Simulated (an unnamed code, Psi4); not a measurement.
# What CCSD(T) cost for SiI2Cl2

SiI2Cl2 (SMILES Cl[Si](Cl)(I)I) has 5 atoms, and is taken here as neutral and with spin multiplicity 1. A run at the CCSD(T)/def2-TZVPP level (226 basis functions) finished in 4.6 min in the unnamed code, on 4 threads of an Arm Neoverse V1.

Neighbour distances: Si–I 2.42 Å, Si–Cl 2.03 Å. Single points, computed with the unnamed code. Settings: core potential. Hardware for each run: 4 threads of an Arm Neoverse V1.

| Method | Basis | Energy (hartree) | Correlation energy (hartree) | HOMO–LUMO gap (eV) | Dipole (D) | Wall time | Notes |
| --- | --- | --- | --- | --- | --- | --- | --- |
| LDA | def2-TZVPP (226 functions) | −1800.59608 | – | 3.92 | – | 1.3 s |  |
| BLYP-D4 | def2-TZVPP (226 functions) | −1805.43551 | – | 3.91 | – | 2.2 s |  |
| B97M-V | def2-TZVPP (226 functions) | −1805.19442 | – | 4.63 | – | 11 s |  |
| r²SCAN-D4 | def2-TZVPP (226 functions) | −1805.69020 | – | 4.54 | 0.45 | 6.0 s | also forces |
| BHLYP-D4 | def2-TZVPP (226 functions) | −1805.45705 | – | 7.80 | – | 6.5 s |  |
| HSE06-D4 | def2-TZVPP (226 functions) | −1805.12967 | – | 5.19 | – | 4.9 s |  |
| PBE0-D4 | def2-TZVPP (226 functions) | −1805.15445 | – | 5.94 | – | 4.8 s |  |
| PBE-QIDH | def2-TZVPP (226 functions) | −1804.59083 | – | – | – | 8.0 s | 23 frozen orbitals |
| MP2 | def2-QZVPP (374 functions) | −1803.39079 | −1.87662 | – | – | 17 s | 23 frozen orbitals |
| RPA@PBE | def2-TZVPP (226 functions) | −1803.42787 | −2.01096 | – | – | 7.5 s | 23 frozen orbitals |
| CCSD(T) | def2-TZVPP (226 functions) | −1802.97371 | −1.49618 | – | – | 4.6 min | 23 frozen orbitals |

At the same numerical settings on the same kind of machine, PBE-QIDH/def2-TZVPP took about 6.2 times as long as LDA/def2-TZVPP, RPA@PBE/def2-TZVPP about 5.8 times and CCSD(T)/def2-TZVPP about 210 times. No ratio to LDA/def2-TZVPP is drawn for r²SCAN-D4/def2-TZVPP or MP2/def2-QZVPP, since the runs differ in settings.

Neighbour distances: Si–I 2.42 Å, Si–Cl 2.03 Å. Single points, run with Psi4 1.11. Settings: density fitting; core potential.

| Method | Basis | Energy (hartree) | Correlation energy (hartree) | HOMO–LUMO gap (eV) | Dipole (D) | Notes |
| --- | --- | --- | --- | --- | --- | --- |
| PBE-D4 | def2-TZVPP (226 functions) | −1805.00341 | – | 4.00 | 0.47 |  |
| r²SCAN-D4 | def2-TZVPP (226 functions) | −1805.68961 | – | 4.53 | 0.46 |  |
| ωB97M-V | def2-TZVPP (226 functions) | −1805.44787 | – | 9.89 | 0.43 |  |
| MP2 | def2-QZVPP (374 functions) | −1803.39013 | −1.87617 | – | – | 23 frozen orbitals; density fitting for correlation |

No ratio to PBE-D4/def2-TZVPP is drawn for r²SCAN-D4/def2-TZVPP, ωB97M-V/def2-TZVPP or MP2/def2-QZVPP, since the runs differ in hardware or settings.

The CCSD(T)/def2-TZVPP run was launched with `dft run in.yaml --threads 4 --pin off --events-out ev --progress --plain --max-ram 10444MiB`.

Times are wall-clock times, each measured once on a host shared with other jobs, which makes it rough. The times of the unnamed code are those of a development build of December 2026. Unless noted, its times include a search for a lower state from other starts. Results belong to these settings; their convergence is not shown here.
